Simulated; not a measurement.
# C2H3GaZn: results and run times by method

C2H3GaZn has 7 atoms, and is taken here as neutral and with spin multiplicity 1. A run at the r²SCAN-D4/def2-SVP level (106 basis functions) needed 3.6 s, on 2 threads of an Intel Xeon at 2.5 GHz (Skylake/Cascade Lake). Every run below took under a minute.

Neighbour distances include: Zn–Ga 2.93 Å, Ga–C 2.15 Å, Zn–C 2.31 Å, C–C 1.22 Å. Single points, run with an electronic-structure code. Each run used 2 threads of an Intel Xeon at 2.5 GHz (Skylake/Cascade Lake).
- r²SCAN-D4 (def2-SVP, 106 functions; no search from other starts): 3.6 s; energy −3781.51278 hartree
- HF (STO-3G, 49 functions): 11 s; energy −3734.49628 hartree

No ratio is drawn from the two times, since the runs differ in settings.

The r²SCAN-D4/def2-SVP run was launched with `dft run input.yaml --threads 2 --pin off --max-ram 4350MiB --events-out events.jsonl --progress --plain --runs-dir runs`.

Times are wall-clock times, each measured once on a shared host, where other jobs can slow it. The times of the program are those of a development build of December 2026. Unless noted, its times include a search for a lower state from other starts. Results belong to these settings; their convergence is not shown here.
